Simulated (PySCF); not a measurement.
# What BLYP and PBE0 cost for VH8O4

VH8O4 (SMILES [OH2]->[V+3](<-[OH2])(<-[OH2])<-[OH2]) has 13 atoms, and is taken here with a charge of +3 and with spin multiplicity 3, which need not be its ground state. A run at the PBE0/def2-SVP level (127 basis functions) needed 1.9 min in PySCF, on 1 thread of an Intel Xeon Platinum 8375C (Ice Lake). Every run below took under five minutes.

Neighbour distances: V–O 1.79 to 1.96 Å, O–H 0.98 to 0.99 Å. Single points with forces, computed with PySCF 2.14.0. Settings: unrestricted. Each run used 1 thread of an Intel Xeon Platinum 8375C (Ice Lake).

| Method | Basis | Energy (hartree) | Wall time | Notes |
| --- | --- | --- | --- | --- |
| BLYP | STO-3G (46 functions) | −1234.58341 | 32 s |  |
| HF | def2-SVP (127 functions) | −1245.51721 | 43 s |  |
| B3LYP | 6-31G* (115 functions) | −1248.45555 | 98 s | Cartesian functions |
| PBE0 | def2-SVP (127 functions) | −1247.66073 | 1.9 min |  |

With matching settings and hardware, PBE0/def2-SVP took about 2.6 times as long as HF/def2-SVP. No ratio to HF/def2-SVP is drawn for B3LYP/6-31G*, since the runs differ in settings.

The PBE0/def2-SVP run was launched with `OMP_NUM_THREADS=1 python run.py`.

Each time is the wall time of a single run on a host shared with other jobs, which makes it rough. Results belong to these settings; their convergence is not shown here.
